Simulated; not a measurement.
# Ti3Zn: results and run times by method

The system is a crystal of composition Ti3Zn. A run at the r²SCAN level (4 atoms, 10×10×10 k mesh) needed 77 s, on 2 threads of an AMD EPYC 9R45 (Zen 5). Every run below took under five minutes.

Cell: 4 atoms, space group I4/mmm, edges of 3.927, 3.927 and 5.028 Å, angles of 113°, 113° and 90°, 16.16 Å³ per atom. Single points with forces, populations and fields on a grid, computed with an electronic-structure code. Settings: plane waves to 500 eV with PAW; a 10×10×10 k mesh; spin-polarised. Each one ran with 2 threads of an AMD EPYC 9R45 (Zen 5).

| Method | Gap (eV) | Pressure (GPa) | Net moment (μB) | Wall time | Notes |
| --- | --- | --- | --- | --- | --- |
| PBE | none | – | 0.00 | 13 s | started from an earlier run; also DOS |
| r²SCAN | none | −0.2 | 0.23 | 77 s | also stress and Bader charges |

No ratio is drawn from the two times, since the runs differ in settings.

The r²SCAN run was launched with `dft run input.yaml --threads 2 --pin off --max-ram 4096MiB --backend cpu --events-out ev --progress --plain --runs-dir out`.

Times are wall-clock times, each measured once on a host shared with other jobs, which makes it rough. The program was a development build of December 2026, and later builds may differ in speed. With spin, its times can include a search for a lower state. Some runs may not have reached the lowest state. Results belong to these settings; their convergence is not shown here.
